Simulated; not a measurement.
# How long does MP2 take for C4Ge?

C4Ge (SMILES [C]=C=C=[C]=[Ge]) has 5 atoms, and is taken here as neutral and with spin multiplicity 1. A geometry optimisation at the MP2/def2-TZVPP level (172 basis functions) took 43 s, on 2 threads of an Intel Xeon Platinum 8375C (Ice Lake). Every run below took under five minutes.

Neighbour distances at the start: Ge–C 1.80 Å, C–C 1.29 to 1.31 Å. Geometry optimisations, computed with an electronic-structure code.

| Method | Basis | Energy (hartree) | Dipole (D) | Wall time | Hardware | Notes |
| --- | --- | --- | --- | --- | --- | --- |
| PBE-D4 | def2-SVP (88 functions) | −2228.34400 | 6.50 | 3.9 s | 2 threads, Intel Xeon Platinum 8375C (Ice Lake) |  |
| r²SCAN-D4 | def2-TZVPP (172 functions) | −2229.16353 | 6.78 | 17 s | 4 threads, Arm Neoverse V2 |  |
| HF | def2-SVP (88 functions) | −2226.22795 | 8.18 | 8.2 s | 2 threads, Intel Xeon Platinum 8375C (Ice Lake) |  |
| B3LYP-D4 | def2-TZVPP (172 functions) | −2229.32272 | 7.25 | 14 s | 4 threads, Arm Neoverse V2 |  |
| PBE0-D4 | def2-TZVPP (172 functions) | −2228.80680 | 7.27 | 22 s | 2 threads, Intel Xeon Platinum 8375C (Ice Lake) |  |
| B2PLYP | def2-TZVPP (172 functions) | −2228.77298 | – | 63 s | 4 threads, Arm Neoverse N1 | 13 frozen orbitals |

No ratio to PBE-D4/def2-SVP is drawn for the higher levels, since the runs differ in hardware or settings.

Neighbour distances at the start: Ge–C 1.78 Å, C–C 1.27 to 1.30 Å. Geometry optimisation, computed with an electronic-structure code. Settings: def2-TZVPP (172 functions). MP2 (13 frozen orbitals) took 43 s on 2 threads of an Intel Xeon Platinum 8375C (Ice Lake). Result: energy −2227.46554 hartree, correlation energy −0.80369 hartree.

The MP2/def2-TZVPP run was launched with `dft run input.yaml --threads 2 --pin off --max-ram 5120MiB --backend cpu --events-out ev --progress --plain --runs-dir out`.

Each time is the wall time of a single run on a shared host, where other jobs can slow it. The program was a development build of December 2026, and later builds may differ in speed. Unless noted, its times include a search for a lower state from other starts. Results belong to these settings; their convergence is not shown here.
